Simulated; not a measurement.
CH3AlF: results and run times by method

CH3AlF has 6 atoms, and is taken here as neutral and with spin multiplicity 2. A run at the CCSD(T)/def2-TZVPP level (146 basis functions) took 31 s, on 2 threads of an Intel Xeon Platinum 8488C (Sapphire Rapids).

Neighbour distances: Al–C 2.00 Å, C–F 1.40 Å, Al–H 1.60 Å, C–H 1.10 Å. Single points, run with an electronic-structure code. Settings: def2-TZVPP (146 functions); unrestricted. Each one ran with 2 threads of an Intel Xeon Platinum 8488C (Sapphire Rapids).

Method     Energy (hartree)  Correlation energy (hartree)  Wall time  Notes
PBE-D4     −381.89160        –                             1.4 s
r²SCAN-D4  −382.08152        –                             2.6 s
B3LYP-D4   −382.20829        –                             1.8 s
PBE0-D4    −381.91790        –                             1.8 s
ωB97M-V    −382.10440        –                             5.5 s
CCSD(T)    −381.49584        −0.52037                      31 s       7 frozen orbitals

No ratio to PBE-D4 is drawn for the higher levels, because of different settings or searches for a lower state.

The CCSD(T) run was launched with:
    dft run in.yaml --threads 2 --pin off --events-out ev --progress --plain --max-ram 4352MiB

Each time is the wall time of a single run on a shared host, where other jobs can slow it. The times of the program are those of a development build of December 2026. Unless noted, its times include a search for a lower state from other starts. Results belong to these settings; their convergence is not shown here.
